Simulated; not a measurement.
# MgSiNH3 at 6 levels of theory: results, times and hardware

MgSiNH3 has 6 atoms, and is taken here as neutral and with spin multiplicity 1. A run at the CCSD(T)/def2-TZVPP level (147 basis functions) needed 18 s, on 2 threads of an Intel Xeon Platinum 8259CL (Cascade Lake).

Neighbour distances: Si–N 1.57 Å, Mg–N 1.87 Å, Si–H 1.49 Å, Mg–H 1.70 Å. Single points, computed with an electronic-structure code. Settings: def2-TZVPP (147 functions). Hardware for each run: 2 threads of an Intel Xeon Platinum 8259CL (Cascade Lake).

| Method | Energy (hartree) | Correlation energy (hartree) | HOMO–LUMO gap (eV) | Wall time | Notes |
| --- | --- | --- | --- | --- | --- |
| PBE-D4 | −545.78882 | – | – | 1.8 s |  |
| r²SCAN-D4 | −546.04462 | – | – | 3.1 s |  |
| B3LYP-D4 | −546.18510 | – | – | 2.2 s |  |
| PBE0-D4 | −545.83309 | – | 5.07 | 2.4 s |  |
| ωB97M-V | −546.07367 | – | – | 8.5 s |  |
| CCSD(T) | −545.31695 | −0.57604 | – | 18 s | 7 frozen orbitals |

At the same numerical settings on the same kind of machine, r²SCAN-D4 took about 1.7 times as long as PBE-D4, ωB97M-V about 4.9 times and CCSD(T) about 10 times.

The CCSD(T) run was launched with `dft run in.yaml --threads 2 --pin off --events-out ev --progress --plain --max-ram 4352MiB`.

Each time is the wall time of a single run on a shared host, where other jobs can slow it. The times of the program are those of a development build of December 2026. Unless noted, its times include a search for a lower state from other starts. The results hold for the settings shown, and need not be converged.
